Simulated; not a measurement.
# Timings for AlN2H4: HF and r²SCAN

AlN2H4 (SMILES [N-]1[NH2+][AlH2-]1) has 7 atoms, and is taken here with a charge of −1 and with spin multiplicity 1. A run at the r²SCAN-D4/def2-SVPD level (96 basis functions) needed 2.0 s, on 1 thread of an Intel Xeon Platinum 8259CL (Cascade Lake).

Neighbour distances: Al–N 1.74 to 2.09 Å, N–N 1.55 Å, Al–H 1.61 Å, N–H 1.02 Å. Single points, run with an electronic-structure code. Hardware for each run: 1 thread of an Intel Xeon Platinum 8259CL (Cascade Lake).

| Method | Basis | Energy (hartree) | Wall time | Notes |
| --- | --- | --- | --- | --- |
| r²SCAN-D4 | def2-SVPD (96 functions) | −354.03791 | 2.0 s | no search from other starts |
| HF | STO-3G (23 functions) | −348.54654 | 0.16 s |  |

No cost ratio is given, since the runs differ in settings.

The r²SCAN-D4/def2-SVPD run was launched with `dft run input.yaml --threads 1 --pin off --max-ram 2610MiB --events-out events.jsonl --progress --plain --runs-dir runs`.

Times are wall-clock times, each measured once on a shared host, where other jobs can slow it. The program was a development build of December 2026, and later builds may differ in speed. Unless noted, its times include a search for a lower state from other starts. The results hold for the settings shown, and need not be converged.
